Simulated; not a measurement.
# Si8H16O2: results and run times by method

Si8H16O2 has 26 atoms, and is taken here with a charge of +1 and with spin multiplicity 2. A run at the PBE0-D4/def2-SVP level (252 basis functions) needed 29 s, on 4 threads of an Arm Neoverse V2. Every run below took under a minute.

Neighbour distances: Si–Si 2.34 to 2.36 Å, Si–O 1.68 Å, Si–H 1.49 to 1.50 Å, O–H 0.96 to 0.97 Å. Single points, computed with an electronic-structure code. Settings: def2-SVP (252 functions); unrestricted; no search from other starts. Each run used 4 threads of an Arm Neoverse V2.

| Method | Energy (hartree) | Wall time | Notes |
| --- | --- | --- | --- |
| PBE-D4 | −2473.60811 | 13 s | started from an earlier run |
| PBE0-D4 | −2473.82987 | 29 s |  |
| r²SCAN0-D4 | −2474.60968 | 39 s | started from an earlier run |

No ratio to PBE-D4 is drawn for PBE0-D4 or r²SCAN0-D4, because of different settings or a start from an earlier run.

The PBE0-D4 run was launched with `dft run in.yaml --threads 4 --pin off --events-out ev --progress --plain --max-ram 6963MiB`.

Each time is the wall time of a single run on a host shared with other jobs, which makes it rough. The program was a development build of December 2026, and later builds may differ in speed. Results belong to these settings; their convergence is not shown here.
